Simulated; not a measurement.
# C7H10O: results and run times by method

C7H10O (SMILES CC1=CCC(=O)C1C) has 18 atoms, and is taken here as neutral and with spin multiplicity 1. A run at the CCSD(T)/def2-SVP level (162 basis functions) needed 2.5 min, on 2 threads of an Arm Neoverse V1. Every run below took under five minutes.

Neighbour distances: C–O 1.21 Å, C–C 1.35 to 1.54 Å, C–H 1.10 to 1.12 Å. Single points, computed with an electronic-structure code. Each one ran with 2 threads of an Arm Neoverse V1.

| Method | Basis | Energy (hartree) | Correlation energy (hartree) | Wall time | Notes |
| --- | --- | --- | --- | --- | --- |
| MP2 | def2-TZVPP (388 functions) | −347.25974 | −1.38202 | 32 s | 8 frozen orbitals |
| CCSD(T) | def2-SVP (162 functions) | −346.73918 | −1.24510 | 2.5 min | 8 frozen orbitals |

No cost ratio is given, since the runs differ in settings.

Another geometry was used too. Neighbour distances: C–O 1.20 Å, C–C 1.33 to 1.53 Å, C–H 1.08 to 1.10 Å. Single point, computed with an electronic-structure code. Settings: def2-SVP (162 functions); no search from other starts. r²SCAN-D4 took 5.7 s on 2 threads of an Arm Neoverse V1. Result: energy −347.51789 hartree, HOMO–LUMO gap 4.39 eV.

The CCSD(T)/def2-SVP run was launched with `dft run input.yaml --threads 2 --pin off --max-ram 5220MiB --events-out events.jsonl --progress --plain --runs-dir runs`.

Times are wall-clock times, each measured once on a host shared with other jobs, which makes it rough. The times of the program are those of a development build of December 2026. Unless noted, its times include a search for a lower state from other starts. Results belong to these settings; their convergence is not shown here.
